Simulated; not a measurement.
The cost of calculations on C4H16N4Zr

C4H16N4Zr has 25 atoms, and is taken here as neutral and with spin multiplicity 1. A run at the CCSD(T)/def2-TZVPP level (528 basis functions) finished in 81 s, on one NVIDIA H100 GPU and 4 threads of an AMD EPYC 7R13 (Zen 3).

Neighbour distances include: Zr–N 2.05 Å, Zr–C 3.09 Å, C–N 1.45 Å, N–H 1.01 to 1.02 Å. Single points, computed with an electronic-structure code. Settings: core potential. Each one ran with one NVIDIA H100 GPU and 4 threads of an AMD EPYC 7R13 (Zen 3).

Method      Basis                        Energy (hartree)  Correlation energy (hartree)  HOMO–LUMO gap (eV)  Dipole (D)  Wall time  Notes
BLYP-D4     def2-TZVPP (528 functions)   −428.24153        –                             3.99                –           11 s
revPBE-D4   def2-TZVPP (528 functions)   −428.37357        –                             4.05                –           6.5 s
B97M-V      def2-TZVPP (528 functions)   −428.37006        –                             4.46                –           12 s
r²SCAN-D4   def2-TZVPP (528 functions)   −428.19921        –                             4.53                0.42        14 s       also forces
HSE06-D4    def2-TZVPP (528 functions)   −427.91870        –                             5.32                –           11 s
PBE0-D4     def2-TZVPP (528 functions)   −427.94251        –                             6.08                –           13 s
r²SCAN0-D4  def2-TZVPP (528 functions)   −428.11435        –                             6.49                –           12 s
PBE-QIDH    def2-TZVPP (528 functions)   −427.81659        –                             –                   –           11 s       8 frozen orbitals
MP2         def2-QZVPP (1017 functions)  −427.48190        −2.08073                      –                   –           14 s       8 frozen orbitals
RPA@PBE     def2-TZVPP (528 functions)   −428.36259        −3.10047                      –                   –           12 s       8 frozen orbitals
CCSD(T)     def2-TZVPP (528 functions)   −427.45498        −2.07656                      –                   –           81 s       8 frozen orbitals

No ratio to BLYP-D4/def2-TZVPP is drawn for the higher levels, because of different settings or a GPU on a shared host.

The CCSD(T)/def2-TZVPP run was launched with:
    dft run in.yaml --threads 4 --pin off --events-out ev --progress --plain --max-ram 66560MiB --backend cuda --devices 0, --max-vram 37GiB

Each time is the wall time of a single run on a host shared with other jobs, which makes it rough. Other jobs may have used the GPU too. The times of the program are those of a development build of December 2026. Unless noted, its times include a search for a lower state from other starts. The results hold for the settings shown, and need not be converged.
